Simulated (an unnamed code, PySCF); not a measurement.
# How long does CCSD(T) take for C8H20Si?

C8H20Si (SMILES CC[Si](CC)(CC)CC) has 29 atoms, and is taken here as neutral and with spin multiplicity 1. A run at the CCSD(T)/def2-TZVPP level (570 basis functions) needed 1.9 min in the unnamed code, on one NVIDIA H100 GPU and 4 threads of an AMD EPYC 7R13 (Zen 3).

Neighbour distances: Si–C 1.88 Å, C–C 1.53 Å, C–H 1.09 to 1.10 Å. Single points, run with the unnamed code. Each run used one NVIDIA H100 GPU and 4 threads of an AMD EPYC 7R13 (Zen 3).

| Method | Basis | Energy (hartree) | Correlation energy (hartree) | HOMO–LUMO gap (eV) | Wall time | Notes |
| --- | --- | --- | --- | --- | --- | --- |
| LDA | def2-TZVPP (570 functions) | −602.35028 | – | 6.23 | 2.0 s |  |
| BLYP-D4 | def2-TZVPP (570 functions) | −606.39042 | – | 6.33 | 1.8 s |  |
| B97M-V | def2-TZVPP (570 functions) | −606.49438 | – | 6.79 | 3.3 s |  |
| r²SCAN-D4 | def2-TZVPP (570 functions) | −606.33082 | – | 7.26 | 3.0 s | also forces |
| HSE06-D4 | def2-TZVPP (570 functions) | −606.02723 | – | 7.67 | 3.2 s |  |
| PBE0-D4 | def2-TZVPP (570 functions) | −606.05643 | – | 8.44 | 2.6 s |  |
| r²SCAN0-D4 | def2-TZVPP (570 functions) | −606.30933 | – | 9.00 | 2.9 s |  |
| PBE-QIDH | def2-TZVPP (570 functions) | −605.91336 | – | – | 4.3 s | 13 frozen orbitals |
| MP2 | def2-QZVPP (1126 functions) | −605.35179 | −1.64695 | – | 17 s | 13 frozen orbitals |
| RPA@PBE | def2-TZVPP (570 functions) | −606.24013 | −2.64715 | – | 6.5 s | 13 frozen orbitals |
| CCSD(T) | def2-TZVPP (570 functions) | −605.40298 | −1.72197 | – | 1.9 min | 13 frozen orbitals |

No ratio to LDA/def2-TZVPP is drawn for the higher levels, because of different settings or a GPU on a shared host.

Another geometry was used too. Neighbour distances: Si–C 1.89 Å, C–C 1.53 Å, C–H 1.10 Å. NMR calculations, run with PySCF 2.14.0 (with in-house routines). Settings: pcSseg-1 (260 functions); density fitting. Each run used 2 threads of an AMD EPYC 9R45 (Zen 5).

| Method | Mean C shielding (ppm) | Mean H shielding (ppm) | HOMO–LUMO gap (eV) | Notes |
| --- | --- | --- | --- | --- |
| KT2 | 175.7 | 30.37 | 6.69 |  |
| PBE0 | 178.1 | 30.54 | 8.82 | also field gradients and fields on a grid |

The CCSD(T)/def2-TZVPP run was launched with `dft run in.yaml --threads 4 --pin off --events-out ev --progress --plain --max-ram 46080MiB --backend cuda --devices 0, --max-vram 37GiB`.

Each time is the wall time of a single run on a host shared with other jobs, which makes it rough. Other jobs may have used the GPU too. The times of the unnamed code are those of a development build of December 2026. Unless noted, its times include a search for a lower state from other starts. Results belong to these settings; their convergence is not shown here.
